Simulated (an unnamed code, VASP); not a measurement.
# Cs2TlF3 at 2 levels of theory: results, times and hardware

The system is a crystal of composition Cs2TlF3. A relaxation of cell and atoms at the r²SCAN+rVV10 level (6 atoms, 8×8×8 k mesh) finished in 5.9 min in the unnamed code, on 2 threads of an Arm Neoverse V2.

Starting cell: 6 atoms, space group Imm2, edges of 7.142 Å, angles of 131.9°, 60° and 146.3°, 24.82 Å³ per atom. Relaxation of cell and atoms, computed with the unnamed code. Settings: plane waves to 500 eV with PAW; an 8×8×8 k mesh; no spin polarisation. r²SCAN+rVV10 took 5.9 min on 2 threads of an Arm Neoverse V2. Result: relaxed volume 24.43 Å³/atom, gap 4.43 eV.

The cell is the same as at the start above. Single point with forces and stress, run with VASP 6.6.1. Settings: plane waves to 520 eV with PAW (Cs_sv, F, Tl_d); a 6×6×6 k mesh; no spin polarisation; PBEsol. Result: gap 4.00 eV, pressure 0.0 GPa, largest force 0.008 eV/Å.

The r²SCAN+rVV10 run was launched with `dft run input.yaml --threads 2 --pin off --max-ram 2211MiB --backend cpu --events-out ev --progress --plain --runs-dir out`.

Times are wall-clock times, each measured once on a shared host, where other jobs can slow it. The times of the unnamed code are those of a development build of December 2026. Gaps are read on the k mesh, which can miss the band edges. Results belong to these settings; their convergence is not shown here.
